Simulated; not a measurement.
# Timings for CaIn63P63: PBE and r²SCAN

The system is a supercell of composition CaIn63P63 with a charge of −1 per cell. A run at the r²SCAN level (127 atoms, 2×2×2 shifted k mesh) finished in 50 s, on one NVIDIA H100 GPU and 4 threads of an AMD EPYC 7R13 (Zen 3). Every run below took under a minute.

Cell: 127 atoms, edges of 16.711 Å, angles of 60°, 25.98 Å³ per atom. Single points with forces, computed with an electronic-structure code. Settings: spin-polarised; total moment held. Each run used one NVIDIA H100 GPU and 4 threads of an AMD EPYC 7R13 (Zen 3).
- PBE (plane waves to 420 eV with PAW (an earlier set); 1×1×1 mesh; started from an earlier run): 8.0 s; gap 0.06 eV, largest force 0.141 eV/Å, net moment 1.00 μB
- r²SCAN (plane waves to 500 eV with PAW (an earlier set); 2×2×2 shifted mesh): 50 s; gap 0.23 eV, largest force 0.204 eV/Å, net moment 1.00 μB

No ratio is drawn from the two times, since the runs differ in settings.

Times are wall-clock times, each measured once on a shared host, where other jobs can slow it. Other jobs may have used the GPU too. The times of the program are those of a development build of December 2026. With spin, its times can include a search for a lower state. Gaps lie between the cell's highest filled and lowest empty level on the k mesh. The results hold for the settings shown, and need not be converged.
